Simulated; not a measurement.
# ZrSiO4 at 3 levels of theory: results, times and hardware

ZrSiO4 has 6 atoms, and is taken here with a charge of +1 and with spin multiplicity 2. A run at the PBE0-D4/def2-TZVP level (201 basis functions) took 19 s, on 4 threads of an Arm Neoverse V2. Every run below took under a minute.

Neighbour distances: Zr–Si 2.71 Å, Zr–O 1.76 to 2.03 Å, Si–O 1.54 to 1.68 Å. Single points, run with an electronic-structure code. Settings: def2-TZVP (201 functions); unrestricted; no search from other starts; core potential. Each one ran with 4 threads of an Arm Neoverse V2.

| Method | Energy (hartree) | Wall time | Notes |
| --- | --- | --- | --- |
| PBE-D4 | −637.04062 | 11 s | started from an earlier run |
| r²SCAN-D4 | −637.32052 | 29 s | started from an earlier run |
| PBE0-D4 | −636.99075 | 19 s |  |

No ratio to PBE-D4 is drawn for r²SCAN-D4 or PBE0-D4, because of different settings or a start from an earlier run.

The PBE0-D4 run was launched with `dft run in.yaml --threads 4 --pin off --events-out ev --progress --plain --max-ram 4787MiB`.

Times are wall-clock times, each measured once on a shared host, where other jobs can slow it. The program was a development build of December 2026, and later builds may differ in speed. The results hold for the settings shown, and need not be converged.
